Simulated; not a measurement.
How long does PBE0 take for Zn6H18O6?

Zn6H18O6 has 30 atoms, and is taken here as neutral and with spin multiplicity 3, which need not be its ground state. A run at the PBE0-D4/def2-TZVP level (582 basis functions) needed 24 s, on one NVIDIA H100 GPU and 2 threads of an AMD EPYC 7R13 (Zen 3). Every run below took under a minute.

Neighbour distances: Zn–O 2.05 to 2.14 Å, Zn–H 1.56 Å, O–H 0.98 Å, H–H 0.77 Å. No bond of normal length joins Zn6H12O6, H2, H2 and H2, which come within 2.19 Å. Single points, run with an electronic-structure code. Settings: def2-TZVP (582 functions); unrestricted; no search from other starts; density fitting. Hardware for each run: one NVIDIA H100 GPU and 2 threads of an AMD EPYC 7R13 (Zen 3).

Method   Energy (hartree)  Wall time  Notes
PBE-D4   −11136.68370      12 s       started from an earlier run
PBE0-D4  −11136.76945      24 s

No cost ratio is given, since the runs differ in settings.

The PBE0-D4 run was launched with:
    dft run in.yaml --threads 2 --pin off --events-out ev --progress --plain --max-ram 31744MiB --backend cuda --devices 0, --max-vram 18GiB

Each time is the wall time of a single run on a shared host, where other jobs can slow it. Other jobs may have used the GPU too. The program was a development build of December 2026, and later builds may differ in speed. Results belong to these settings; their convergence is not shown here.
